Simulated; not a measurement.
# How long does MP2 take for C6H9MnS6?

C6H9MnS6 has 22 atoms, and is taken here as neutral and with spin multiplicity 3, which need not be its ground state. A run at the MP2/def2-SVP level (268 basis functions) needed 74 s, on 8 threads of an Arm Neoverse V2, building on an earlier run. Every run below took under five minutes.

Neighbour distances: Mn–S 2.32 to 2.35 Å, C–S 1.70 to 1.71 Å, C–C 1.50 Å, C–H 1.11 Å. Single points, run with an electronic-structure code. Settings: unrestricted; no search from other starts; started from an earlier run. Hardware for each run: 8 threads of an Arm Neoverse V2.
- PBE-D4 (def2-TZVP, 507 functions): 42 s; energy −3773.03132 hartree
- r²SCAN-D4 (def2-TZVP, 507 functions): 1.7 min; energy −3774.22842 hartree
- HF (STO-3G, 111 functions): 8.5 s; energy −3726.50200 hartree
- LC-ωPBE (def2-TZVP, 507 functions): 84 s; energy −3773.41277 hartree
- PBE0-D4 (def2-TZVP, 507 functions): 4.8 min; energy −3773.19946 hartree
- MP2 (def2-SVP, 268 functions; 41 frozen orbitals): 74 s; energy −3768.28578 hartree, correlation energy −1.96598 hartree

No ratio to PBE-D4/def2-TZVP is drawn for the higher levels, because of different settings or a start from an earlier run. ⟨S²⟩ of the unrestricted determinant reaches 2.76, against 2.00 for a pure spin state.

The MP2/def2-SVP run was launched with `dft run in.yaml --threads 8 --pin off --events-out ev --progress --plain --max-ram 19148MiB`.

Times are wall-clock times, each measured once on a host shared with other jobs, which makes it rough. The program was a development build of December 2026, and later builds may differ in speed. The results hold for the settings shown, and need not be converged.
